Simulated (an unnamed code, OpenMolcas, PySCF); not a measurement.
# What PBE and PBE0 cost for GeH5

GeH5 has 6 atoms, and is taken here as neutral and with spin multiplicity 2.

Neighbour distances: Ge–H 1.51 to 1.78 Å. Single points, computed with the unnamed code. Settings: STO-3G (23 functions); unrestricted. Each run used 1 thread of an Arm Neoverse V2.

| Method | Energy (hartree) | Correlation energy (hartree) | Wall time | Notes |
| --- | --- | --- | --- | --- |
| PBE | −2055.52769 | – | 1.7 s |  |
| SVWN5 | −2052.48595 | – | 0.90 s |  |
| r²SCAN | −2055.98903 | – | 4.2 s |  |
| HF | −2054.48438 | – | 0.14 s |  |
| B3LYP | −2055.91048 | – | 1.8 s |  |
| HSE06 | −2055.68235 | – | 2.0 s |  |
| PBE0 | −2055.68647 | – | 1.7 s |  |
| B2PLYP | −2055.54099 | – | 1.9 s | 9 frozen orbitals |
| MP2 | −2054.53189 | −0.04750 | 0.14 s | 9 frozen orbitals |
| RPA@PBE | −2054.59824 | −0.18427 | 2.8 s | 9 frozen orbitals |
| CCSD(T) | −2054.56583 | −0.08144 | 0.26 s | 9 frozen orbitals |
| CCSDT | −2054.56641 | −0.08202 | 0.89 s | 9 frozen orbitals |
| CCSDT(Q) | −2054.56642 | −0.08204 | 1.4 s | 9 frozen orbitals |
| CCSDTQ | −2054.56641 | −0.08203 | 90 s | 9 frozen orbitals |
| full CI | −2054.56641 | – | 9.9 s | 9 frozen orbitals |

No ratio to PBE is drawn for the higher levels, because of different settings or searches for a lower state. CCSDTQ lies 0.58 millihartree below CCSD(T).

The geometry is the same as above. Single points, computed with PySCF 2.14.0. Settings: STO-6G (23 functions); unrestricted. Each one ran with 1 thread of an Arm Neoverse V1.

| Method | Energy (hartree) | Correlation energy (hartree) | Dipole (D) | Notes |
| --- | --- | --- | --- | --- |
| PBE | −2068.13912 | – | 0.01 |  |
| r²SCAN | −2068.60478 | – | 0.00 |  |
| PBE0 | −2068.28014 | – | 0.01 |  |
| B2PLYP | −2068.12461 | – | – | 9 frozen orbitals |
| MP2 | −2067.07846 | −0.04760 | – | 9 frozen orbitals |
| CISD | −2067.10760 | −0.07674 | – | 9 frozen orbitals |
| CCSD(T) | −2067.11268 | −0.08182 | – | 9 frozen orbitals |
| CCSDT | −2067.11327 | −0.08241 | – | 9 frozen orbitals |

CCSDT lies 0.59 millihartree below CCSD(T).

The geometry is the same as above. Single points, run with OpenMolcas 26.06. Settings: def2-TZVPP (118 functions); unrestricted. Hardware for each run: 1 thread of an Intel Xeon Platinum 8259CL (Cascade Lake).

| Method | Energy (hartree) | Dipole (D) |
| --- | --- | --- |
| PBE | −2079.54746 | 0.01 |
| r²SCAN | −2079.86522 | 0.02 |
| HF | −2078.12858 | 0.18 |
| PBE0 | −2079.60308 | 0.03 |

The PBE0/def2-TZVPP run was launched with `pymolcas run.input > run.log`.

Times are wall-clock times, each measured once on a shared host, where other jobs can slow it. The times of the unnamed code are those of a development build of December 2026. Unless noted, its times include a search for a lower state from other starts. Results belong to these settings; their convergence is not shown here.
